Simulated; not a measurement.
# Timings for C9H16B: PBE, CCSD(T) and more

C9H16B has 26 atoms, and is taken here with a charge of −1 and with spin multiplicity 1. A run at the CCSD(T)/def2-TZVP level (406 basis functions) finished in 23 s, on one NVIDIA H100 GPU and 2 threads of an AMD EPYC 7R13 (Zen 3), building on an earlier run. Every run below took under a minute.

Neighbour distances: C–C 1.54 Å, B–C 1.66 Å, C–H 1.11 to 1.12 Å, B–H 1.26 Å. Single points, run with an electronic-structure code. Settings: no search from other starts. Hardware for each run: one NVIDIA H100 GPU and 2 threads of an AMD EPYC 7R13 (Zen 3).

| Method | Basis | Energy (hartree) | Correlation energy (hartree) | HOMO–LUMO gap (eV) | Wall time | Notes |
| --- | --- | --- | --- | --- | --- | --- |
| PBE-D4 | def2-TZVP (406 functions) | −377.11931 | – | 4.38 | 6.0 s | density fitting; started from an earlier run; also forces |
| r²SCAN-D4 | def2-TZVP (406 functions) | −377.39823 | – | 5.19 | 4.1 s | density fitting; started from an earlier run |
| HF | 6-31G (122 functions) | −374.66315 | – | 14.20 | 4.3 s |  |
| B3LYP-D4 | 6-31G (122 functions) | −377.44485 | – | 7.18 | 2.9 s |  |
| PBE0-D4 | def2-TZVP (406 functions) | −377.18677 | – | 6.34 | 5.5 s | density fitting; started from an earlier run; also forces |
| RPA@PBE | def2-TZVP (406 functions) | −377.53399 | −2.68508 | – | 6.5 s | 10 frozen orbitals; started from an earlier run |
| CCSD(T) | def2-TZVP (406 functions) | −376.74224 | −1.79977 | – | 23 s | 10 frozen orbitals; started from an earlier run |

No ratio to PBE-D4/def2-TZVP is drawn for the higher levels, because of different settings or a start from an earlier run.

The CCSD(T)/def2-TZVP run was launched with `dft run in.yaml --threads 2 --pin off --events-out ev --progress --plain --max-ram 32768MiB --backend cuda --devices 0, --max-vram 18GiB`.

Each time is the wall time of a single run on a shared host, where other jobs can slow it. Other jobs may have used the GPU too. The program was a development build of December 2026, and later builds may differ in speed. The results hold for the settings shown, and need not be converged.
